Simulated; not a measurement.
# Timings for CH8AlBSi: r²SCAN, CCSD(T) and more

CH8AlBSi has 12 atoms, and is taken here as neutral and with spin multiplicity 1. A run at the CCSD(T)/def2-SVP level (104 basis functions) needed 6.0 s, on 2 threads of an Arm Neoverse V1. Every run below took under ten seconds.

Neighbour distances include: Si–C 1.97 Å, Al–C 2.08 Å, B–Si 1.92 Å, Al–B 2.18 Å. Single points, computed with an electronic-structure code. Hardware for each run: 2 threads of an Arm Neoverse V1.

| Method | Basis | Energy (hartree) | Correlation energy (hartree) | Wall time | Notes |
| --- | --- | --- | --- | --- | --- |
| MP2 | def2-TZVPP (258 functions) | −598.56978 | −0.51993 | 6.9 s | 12 frozen orbitals |
| CCSD(T) | def2-SVP (104 functions) | −598.29432 | −0.50091 | 6.0 s | 12 frozen orbitals |

No ratio is drawn from the two times, since the runs differ in settings.

Another geometry was used too. Neighbour distances include: Si–C 2.00 Å, Al–C 2.06 Å, B–Si 1.90 Å, Al–B 2.26 Å. Single point, computed with an electronic-structure code. Settings: def2-SVP (104 functions); no search from other starts. r²SCAN-D4 took 2.4 s on 2 threads of an Arm Neoverse V1. Result: energy −599.33633 hartree.

The CCSD(T)/def2-SVP run was launched with `dft run input.yaml --threads 2 --pin off --max-ram 4350MiB --events-out events.jsonl --progress --plain --runs-dir runs`.

Times are wall-clock times, each measured once on a host shared with other jobs, which makes it rough. The program was a development build of December 2026, and later builds may differ in speed. Unless noted, its times include a search for a lower state from other starts. Results belong to these settings; their convergence is not shown here.
